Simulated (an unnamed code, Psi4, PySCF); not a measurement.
CH3GeN: results and run times by method

CH3GeN (SMILES N#[C][GeH3]) has 6 atoms, and is taken here as neutral and with spin multiplicity 1. A run at the CCSD(T)/def2-TZVPP level (152 basis functions) needed 14 s in the unnamed code, on 4 threads of an Arm Neoverse V1.

Neighbour distances: Ge–C 1.92 Å, C–N 1.15 Å, Ge–H 1.53 Å. Single points, computed with the unnamed code. Hardware for each run: 4 threads of an Arm Neoverse V1.

Method      Basis                       Energy (hartree)  Correlation energy (hartree)  HOMO–LUMO gap (eV)  Dipole (D)  Wall time  Notes
BLYP-D4     def2-TZVPP (152 functions)  −2171.71282       –                             7.11                –           0.80 s
revPBE-D4   def2-TZVPP (152 functions)  −2171.49960       –                             7.17                –           0.75 s
B97M-V      def2-TZVPP (152 functions)  −2171.28044       –                             7.66                –           3.3 s
r²SCAN-D4   def2-TZVPP (152 functions)  −2171.61006       –                             7.66                3.87        2.0 s      also forces
HSE06-D4    def2-TZVPP (152 functions)  −2171.29404       –                             8.67                –           1.1 s
PBE0-D4     def2-TZVPP (152 functions)  −2171.29889       –                             9.46                –           1.0 s
r²SCAN0-D4  def2-TZVPP (152 functions)  −2171.57554       –                             9.79                –           1.9 s
B2PLYP      def2-TZVPP (152 functions)  −2171.23602       –                             –                   –           1.8 s      11 frozen orbitals
MP2         def2-QZVPP (293 functions)  −2170.38421       −0.88263                      –                   –           6.0 s      11 frozen orbitals
RPA@PBE     def2-TZVPP (152 functions)  −2170.35499       −0.94707                      –                   –           1.6 s      11 frozen orbitals
CCSD(T)     def2-TZVPP (152 functions)  −2170.09359       −0.63793                      –                   –           14 s       11 frozen orbitals

On like hardware and at like settings, B2PLYP/def2-TZVPP took about 0.54 times as long as B97M-V/def2-TZVPP, RPA@PBE/def2-TZVPP about 0.49 times and CCSD(T)/def2-TZVPP about 4.3 times. A ratio under one can come from fewer iterations or a quieter host. No ratio to B97M-V/def2-TZVPP is drawn for MP2/def2-QZVPP, since the runs differ in settings.

Neighbour distances: Ge–C 1.92 Å, C–N 1.15 Å, Ge–H 1.53 Å. Single points, computed with PySCF 2.14.0. Settings: def2-TZVPP (152 functions). Each one ran with 1 thread of an Intel Xeon Platinum 8488C (Sapphire Rapids).

Method     Energy (hartree)  Correlation energy (hartree)  HOMO–LUMO gap (eV)  Dipole (D)  Notes
PBE-D4     −2171.24301       –                             7.14                3.79
r²SCAN-D4  −2171.61005       –                             7.66                3.87
ωB97M-V    −2171.52416       –                             13.81               3.92
B2PLYP     −2171.23602       –                             –                   –           11 frozen orbitals
MP2        −2170.05305       −0.59739                      –                   –           11 frozen orbitals

No ratio to PBE-D4 is drawn for the higher levels, since the runs differ in settings.

Neighbour distances: Ge–C 1.92 Å, C–N 1.15 Å, Ge–H 1.53 Å. Single points, computed with Psi4 1.11. Settings: density fitting. Hardware for each run: 2 threads of an Intel Xeon 6975P-C (Granite Rapids).

Method     Basis                       Energy (hartree)  Correlation energy (hartree)  HOMO–LUMO gap (eV)  Dipole (D)  Notes
PBE-D4     def2-TZVPP (152 functions)  −2171.24306       –                             7.14                3.79
r²SCAN-D4  def2-TZVPP (152 functions)  −2171.60992       –                             7.66                3.87
ωB97M-V    def2-TZVPP (152 functions)  −2171.52456       –                             13.83               3.91
MP2        def2-QZVPP (293 functions)  −2170.38393       −0.88245                      –                   –           11 frozen orbitals; density fitting for correlation
CCSD(T)    def2-TZVPP (152 functions)  −2170.09390       −0.63832                      –                   –           11 frozen orbitals; density fitting for correlation

No ratio to PBE-D4/def2-TZVPP is drawn for the higher levels, since the runs differ in settings.

The CCSD(T)/def2-TZVPP (unnamed code) run was launched with:
    dft run in.yaml --threads 4 --pin off --events-out ev --progress --plain --max-ram 10444MiB

Each time is the wall time of a single run on a shared host, where other jobs can slow it. The times of the unnamed code are those of a development build of December 2026. Unless noted, its times include a search for a lower state from other starts. Results belong to these settings; their convergence is not shown here.
